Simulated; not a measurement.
# The cost of calculations on Hf31BO63

The system is a supercell of composition Hf31BO63. A run at the HSE06 level (95 atoms, 1×1×1 k mesh) needed 1.8 min, on one NVIDIA H100 GPU and 4 threads of an AMD EPYC 7R13 (Zen 3), building on an earlier run. Every run below took under five minutes.

Cell: 95 atoms, edges of 10.323, 10.425 and 10.705 Å, angles of 90°, 99.7° and 90°, 11.96 Å³ per atom. Single points with forces, run with an electronic-structure code. Settings: spin-polarised; total moment held. Hardware for each run: one NVIDIA H100 GPU and 4 threads of an AMD EPYC 7R13 (Zen 3).

| Method | Basis | k mesh | Gap (eV) | Largest force (eV/Å) | Net moment (μB) | Wall time | Notes |
| --- | --- | --- | --- | --- | --- | --- | --- |
| PBE | PAW (an earlier set), 420 eV | 2×2×2 shifted | 1.03 | 0.047 | 1.00 | 39 s | started from an earlier run; also populations, field gradients and analysis of states |
| r²SCAN | PAW (an earlier set), 500 eV | 1×1×1 | 1.39 | 0.258 | 1.00 | 5.6 s |  |
| HSE06 | PAW (an earlier set), 420 eV | 1×1×1 | 1.98 | 0.444 | 1.00 | 1.8 min | started from an earlier run; also populations, field gradients and analysis of states |

No ratio to PBE is drawn for r²SCAN or HSE06, since the runs differ in settings.

Times are wall-clock times, each measured once on a shared host, where other jobs can slow it. Other jobs may have used the GPU too. The program was a development build of December 2026, and later builds may differ in speed. With spin, its times can include a search for a lower state. Gaps lie between the cell's highest filled and lowest empty level on the k mesh. The results hold for the settings shown, and need not be converged.
